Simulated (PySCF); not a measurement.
# Timings for C5H6O2: PBE0 and B3LYP

C5H6O2 (SMILES C=C=C(C)C(=O)O) has 13 atoms, and is taken here as neutral and with spin multiplicity 1. A TDDFT calculation at the B3LYP/def2-SVPD level (194 basis functions) needed 91 s in PySCF, on 1 thread of an Intel Xeon at 2.5 GHz.

Neighbour distances: C–O 1.21 to 1.34 Å, C–C 1.30 to 1.50 Å, O–H 0.97 Å, C–H 1.10 Å. TDDFT calculation with polarisability, computed with PySCF 2.14.0 (with in-house routines). Settings: def2-SVPD (194 functions); density fitting; continuum solvent, water. B3LYP (6 singlets) took 91 s on 1 thread of an Intel Xeon at 2.5 GHz. Result: lowest singlet excitation 4.79 eV, HOMO–LUMO gap 6.06 eV.

The geometry is the same as above. NMR calculation, computed with PySCF 2.14.0 (with in-house routines). Settings: pcSseg-1 (149 functions); density fitting; continuum solvent, water. PBE0 took 49 s on 1 thread of an Intel Xeon at 2.5 GHz. Result: mean C shielding 64.1 ppm, mean H shielding 27.29 ppm, HOMO–LUMO gap 6.59 eV.

Times are wall-clock times, each measured once on a shared host, where other jobs can slow it. Results belong to these settings; their convergence is not shown here.
